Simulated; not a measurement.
How long does PBE0 take for C9H8O2Ru?

C9H8O2Ru has 20 atoms, and is taken here with a charge of +1 and with spin multiplicity 2. A run at the PBE0-D4/def2-TZVP level (429 basis functions) finished in 2.0 min, on 4 threads of an Arm Neoverse V1. Every run below took under five minutes.

Neighbour distances: Ru–C 1.85 to 2.28 Å, C–O 1.15 Å, C–C 1.34 to 1.44 Å, C–H 1.09 to 1.10 Å. Single points, computed with an electronic-structure code. Settings: def2-TZVP (429 functions); unrestricted; no search from other starts; core potential. Hardware for each run: 4 threads of an Arm Neoverse V1.

Method     Energy (hartree)  Wall time  Notes
PBE-D4     −592.56482        25 s       started from an earlier run
r²SCAN-D4  −592.88536        51 s       started from an earlier run
PBE0-D4    −592.51574        2.0 min

No ratio to PBE-D4 is drawn for r²SCAN-D4 or PBE0-D4, because of different settings or a start from an earlier run.

The PBE0-D4 run was launched with:
    dft run in.yaml --threads 4 --pin off --events-out ev --progress --plain --max-ram 6963MiB

Times are wall-clock times, each measured once on a shared host, where other jobs can slow it. The times of the program are those of a development build of December 2026. The results hold for the settings shown, and need not be converged.
